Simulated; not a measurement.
# The cost of calculations on NHO3

NHO3 (SMILES O=[N+]([O-])O) has 5 atoms, and is taken here as neutral and with spin multiplicity 3, which need not be its ground state. A run at the CCSD(T)/def2-TZVPP level (138 basis functions) took 3.2 min, on 1 thread of an Arm Neoverse V1. Every run below took under five minutes.

Neighbour distances: N–O 1.29 to 1.50 Å, O–H 0.98 Å. Single point, run with an electronic-structure code. Settings: def2-TZVPP (138 functions); unrestricted. CCSD(T) (4 frozen orbitals) took 3.2 min on 1 thread of an Arm Neoverse V1. Result: energy −280.40977 hartree, correlation energy −0.89689 hartree.

The T1 diagnostic reaches 0.062, so coupled cluster is less dependable here than usual.

Another geometry was used too. Neighbour distances: N–O 1.19 to 1.41 Å, O–H 0.97 Å. Single point with forces, computed with an electronic-structure code. Settings: def2-TZVP (130 functions); unrestricted. B3LYP-D4 took 9.3 s on 4 threads of an Arm Neoverse V2. Result: energy −280.85835 hartree, dipole 1.98 D.

The CCSD(T)/def2-TZVPP run was launched with `dft run input.yaml --threads 1 --pin off --max-ram 2610MiB --events-out events.jsonl --progress --plain --runs-dir runs`.

Times are wall-clock times, each measured once on a host shared with other jobs, which makes it rough. The times of the program are those of a development build of December 2026. Unless noted, its times include a search for a lower state from other starts. Results belong to these settings; their convergence is not shown here.
